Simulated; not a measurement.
# Timings for CH4BrSi: r²SCAN and PBE0

CH4BrSi (SMILES C[SiH+]Br) has 7 atoms, and is taken here with a charge of +1 and with spin multiplicity 3, which need not be its ground state. A run at the PBE0/def2-TZVPD level (173 basis functions) finished in 46 s, on 1 thread of an AMD EPYC (Zen 3). Every run below took under a minute.

Neighbour distances: Si–Br 2.13 Å, Si–C 1.82 Å, Si–H 1.48 Å, C–H 1.10 to 1.11 Å. Single point, run with an electronic-structure code. Settings: def2-TZVPD (173 functions); unrestricted. PBE0 took 46 s on 1 thread of an AMD EPYC (Zen 3). Result: energy −2903.30224 hartree.

Another geometry was used too. Neighbour distances: Si–Br 2.17 Å, Si–C 1.87 Å, Si–H 1.45 Å, C–H 1.09 to 1.10 Å. Single point, computed with an electronic-structure code. Settings: def2-SVP (84 functions); unrestricted; no search from other starts. r²SCAN-D4 took 10 s on 1 thread of an AMD EPYC (Zen 3). Result: energy −2903.26115 hartree.

The PBE0/def2-TZVPD run was launched with `dft run input.yaml --threads 1 --pin off --max-ram 2610MiB --events-out events.jsonl --progress --plain --runs-dir runs`.

Each time is the wall time of a single run on a host shared with other jobs, which makes it rough. The times of the program are those of a development build of December 2026. Unless noted, its times include a search for a lower state from other starts. Results belong to these settings; their convergence is not shown here.
